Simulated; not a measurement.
# C3H10OSSi: results and run times by method

C3H10OSSi (SMILES CO[Si](C)(C)S) has 16 atoms, and is taken here as neutral and with spin multiplicity 1. A run at the CCSD(T)/def2-SVP level (142 basis functions) needed 13 s, on 2 threads of an Intel Xeon 6975P-C (Granite Rapids). Every run below took under a minute.

Neighbour distances include: Si–S 2.18 Å, Si–O 1.67 Å, Si–C 1.87 to 1.88 Å, C–O 1.41 Å. Single points, computed with an electronic-structure code. Each one ran with 2 threads of an Intel Xeon 6975P-C (Granite Rapids).

| Method | Basis | Energy (hartree) | Correlation energy (hartree) | Wall time | Notes |
| --- | --- | --- | --- | --- | --- |
| MP2 | def2-TZVPP (348 functions) | −882.02514 | −1.06938 | 8.7 s | 14 frozen orbitals |
| CCSD(T) | def2-SVP (142 functions) | −881.43132 | −0.94628 | 13 s | 14 frozen orbitals |

No ratio is drawn from the two times, since the runs differ in settings.

Another geometry was used too. Neighbour distances include: Si–S 2.16 Å, Si–O 1.63 Å, Si–C 1.90 Å, C–O 1.40 Å. Single point, run with an electronic-structure code. Settings: def2-SVP (142 functions); no search from other starts. r²SCAN-D4 took 1.6 s on 2 threads of an Intel Xeon 6975P-C (Granite Rapids). Result: energy −882.80275 hartree, HOMO–LUMO gap 6.46 eV.

The CCSD(T)/def2-SVP run was launched with `dft run input.yaml --threads 2 --pin off --max-ram 5220MiB --events-out events.jsonl --progress --plain --runs-dir runs`.

Each time is the wall time of a single run on a shared host, where other jobs can slow it. The times of the program are those of a development build of December 2026. Unless noted, its times include a search for a lower state from other starts. Results belong to these settings; their convergence is not shown here.
